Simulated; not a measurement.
# Timings for Si3NH4: HF and r²SCAN

Si3NH4 (SMILES [SiH2]N=[Si]=[SiH2]) has 8 atoms, and is taken here as neutral and with spin multiplicity 2. A run at the r²SCAN-D4/def2-SVP level (88 basis functions) needed 1.9 s, on 2 threads of an Intel Xeon 6975P-C (Granite Rapids).

Neighbour distances: Si–Si 2.22 Å, Si–N 1.61 to 1.72 Å, Si–H 1.46 to 1.49 Å. Single points, computed with an electronic-structure code. Settings: unrestricted. Each run used 2 threads of an Intel Xeon 6975P-C (Granite Rapids).
- r²SCAN-D4 (def2-SVP, 88 functions; no search from other starts): 1.9 s; energy −925.10724 hartree
- HF (STO-3G, 36 functions): 0.60 s; energy −912.71231 hartree

No cost ratio is given, since the runs differ in settings. ⟨S²⟩ of the unrestricted determinant reaches 1.41, against 0.75 for a pure spin state.

The r²SCAN-D4/def2-SVP run was launched with `dft run input.yaml --threads 2 --pin off --max-ram 4350MiB --events-out events.jsonl --progress --plain --runs-dir runs`.

Each time is the wall time of a single run on a host shared with other jobs, which makes it rough. The times of the program are those of a development build of December 2026. Unless noted, its times include a search for a lower state from other starts. Results belong to these settings; their convergence is not shown here.
